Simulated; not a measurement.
# The cost of calculations on CH3OSSi

CH3OSSi has 7 atoms, and is taken here with a charge of −1 and with spin multiplicity 1. A run at the CCSD(T)/def2-TZVPPD level (227 basis functions) needed 1.7 min, on 2 threads of an Intel Xeon Platinum 8259CL (Cascade Lake). Every run below took under five minutes.

Neighbour distances include: Si–O 1.74 Å, C–S 1.77 Å, Si–C 1.76 Å, S–H 1.34 Å. Single points, run with an electronic-structure code. Settings: def2-TZVPPD (227 functions). Hardware for each run: 2 threads of an Intel Xeon Platinum 8259CL (Cascade Lake).

| Method | Energy (hartree) | Correlation energy (hartree) | HOMO–LUMO gap (eV) | Wall time | Notes |
| --- | --- | --- | --- | --- | --- |
| PBE-D4 | −802.48547 | – | – | 3.4 s |  |
| r²SCAN-D4 | −802.81104 | – | – | 7.0 s |  |
| B3LYP-D4 | −802.97653 | – | – | 5.5 s |  |
| PBE0-D4 | −802.53888 | – | 3.42 | 5.5 s |  |
| ωB97M-V | −802.84396 | – | – | 14 s |  |
| CCSD(T) | −801.79355 | −0.78481 | – | 1.7 min | 12 frozen orbitals |

At the same numerical settings on the same kind of machine, r²SCAN-D4 took about 2.1 times as long as PBE-D4, ωB97M-V about 4.1 times and CCSD(T) about 29 times.

The CCSD(T) run was launched with `dft run in.yaml --threads 2 --pin off --events-out ev --progress --plain --max-ram 4352MiB`.

Each time is the wall time of a single run on a shared host, where other jobs can slow it. The program was a development build of December 2026, and later builds may differ in speed. Unless noted, its times include a search for a lower state from other starts. The results hold for the settings shown, and need not be converged.
